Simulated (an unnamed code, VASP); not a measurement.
# PtPbI6: results and run times by method

The system is a crystal of composition PtPbI6. A relaxation of cell and atoms at the r²SCAN+rVV10 level (8 atoms, 4×4×4 k mesh) finished in 76 min in VASP, with 1 MPI rank on an AMD EPYC (Zen 5).

Starting cell: 8 atoms, space group Fm-3m, edges of 8.159 Å, angles of 60°, 48.01 Å³ per atom. Relaxation of cell and atoms, computed with VASP 6.6.1. Settings: plane waves to 550 eV with PAW (I, Pb_d, Pt); a 4×4×4 k mesh; no spin polarisation. r²SCAN+rVV10 took 76 min with 1 MPI rank on an AMD EPYC (Zen 5). Result: relaxed volume 48.89 Å³/atom, gap 0.17 eV.

The time of r²SCAN+rVV10 includes a first relaxation with PBE, which took 8.7 min.

Starting cell: 8 atoms, space group P1, edges of 8.132, 8.125 and 8.220 Å, angles of 60.1°, 59.8° and 60.6°, 48.18 Å³ per atom. Relaxation of cell and atoms, run with the unnamed code. Settings: plane waves to 420 eV with PAW; a 4×4×4 k mesh; no spin polarisation. PBEsol result: relaxed volume 35.96 Å³/atom, gap 0.46 eV.

Each step of the r²SCAN+rVV10 run was launched with `mpirun -np 1 vasp_std > vasp.out`.

Each time is the wall time of a single run on a shared host, where other jobs can slow it. Gaps are read on the k mesh, which can miss the band edges. Results belong to these settings; their convergence is not shown here.
